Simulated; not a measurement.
MoTl at 2 levels of theory: results, times and hardware

The system is a crystal of composition MoTl. A run at the r²SCAN level (4 atoms, 6×6×6 k mesh) needed 16 s, on 1 thread of an Arm Neoverse V2.

Starting cell: 4 atoms, space group Cmcm, edges of 8.238, 8.238 and 3.165 Å, angles of 90°, 90° and 157.7°, 20.36 Å³ per atom. Relaxation of cell and atoms, run with an electronic-structure code. Settings: plane waves to 420 eV with PAW; a 14×14×14 k mesh; no spin polarisation. PBEsol took 4.2 min on 1 thread of an Arm Neoverse V2. Result: relaxed volume 20.52 Å³/atom, no gap.

Another cell: 4 atoms, space group Cmcm, edges of 5.062, 5.062 and 3.531 Å, angles of 90°, 90° and 139.1°, 14.80 Å³ per atom. Single point with forces and stress, computed with an electronic-structure code. Settings: plane waves to 500 eV with PAW; a 6×6×6 k mesh; no spin polarisation. r²SCAN took 16 s on 1 thread of an Arm Neoverse V2. Result: no gap, pressure 120.1 GPa, largest force 18.116 eV/Å.

The forces show that the atoms are well away from equilibrium.

The r²SCAN run was launched with:
    dft run input.yaml --threads 1 --pin off --max-ram 2560MiB --backend cpu --events-out ev --progress --plain --runs-dir out

Times are wall-clock times, each measured once on a shared host, where other jobs can slow it. The program was a development build of December 2026, and later builds may differ in speed. The results hold for the settings shown, and need not be converged.
